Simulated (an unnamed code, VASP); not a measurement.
# Ba7Sr9O16 at 2 levels of theory: results, times and hardware

The system is a periodic cell of composition Ba7Sr9O16. A run at the HSE06 level (64 atoms, 1×1×1 k mesh) needed 5.8 min in the unnamed code, on 7 threads of an Arm Neoverse V2.

Cell: 64 atoms, space group P1, edges of 10.537 Å, angles of 90°, 18.28 Å³ per atom. Single point with forces, populations and analysis of states, run with the unnamed code. Settings: plane waves to 420 eV with PAW; a 1×1×1 k mesh; no spin polarisation. HSE06 took 5.8 min on 7 threads of an Arm Neoverse V2. Result: gap 3.60 eV, largest force 0.167 eV/Å.

The cell is the same as above. Single point with forces, stress and fields on a grid, computed with VASP 6.6.1. Settings: plane waves to 600 eV with PAW (Ba_sv, O, Sr_sv); a 1×1×1 shifted k mesh; no spin polarisation. PBEsol result: gap 4.29 eV, pressure 1.3 GPa, largest force 0.097 eV/Å.

Times are wall-clock times, each measured once on a shared host, where other jobs can slow it. The times of the unnamed code are those of a development build of December 2026. Gaps are read on the k mesh, which can miss the band edges. The results hold for the settings shown, and need not be converged.
